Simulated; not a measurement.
# Ta2H4O7: results and run times by method

Ta2H4O7 has 13 atoms, and is taken here as neutral and with spin multiplicity 3, which need not be its ground state. A run at the PBE0-D4/def2-TZVP level (321 basis functions) took 77 s, on 4 threads of an Arm Neoverse N1. Every run below took under five minutes.

Neighbour distances include: Ta–Ta 3.18 Å, Ta–O 1.74 to 2.61 Å, O–O 1.49 Å, Ta–H 1.79 Å. Single points, computed with an electronic-structure code. Settings: def2-TZVP (321 functions); unrestricted; no search from other starts; core potential. Each one ran with 4 threads of an Arm Neoverse N1.
- PBE-D4 (started from an earlier run): 25 s; energy −642.99046 hartree
- r²SCAN-D4 (started from an earlier run): 45 s; energy −643.25938 hartree
- PBE0-D4: 77 s; energy −642.83498 hartree

No ratio to PBE-D4 is drawn for r²SCAN-D4 or PBE0-D4, because of different settings or a start from an earlier run.

The PBE0-D4 run was launched with `dft run in.yaml --threads 4 --pin off --events-out ev --progress --plain --max-ram 4787MiB`.

Times are wall-clock times, each measured once on a shared host, where other jobs can slow it. The program was a development build of December 2026, and later builds may differ in speed. The results hold for the settings shown, and need not be converged.
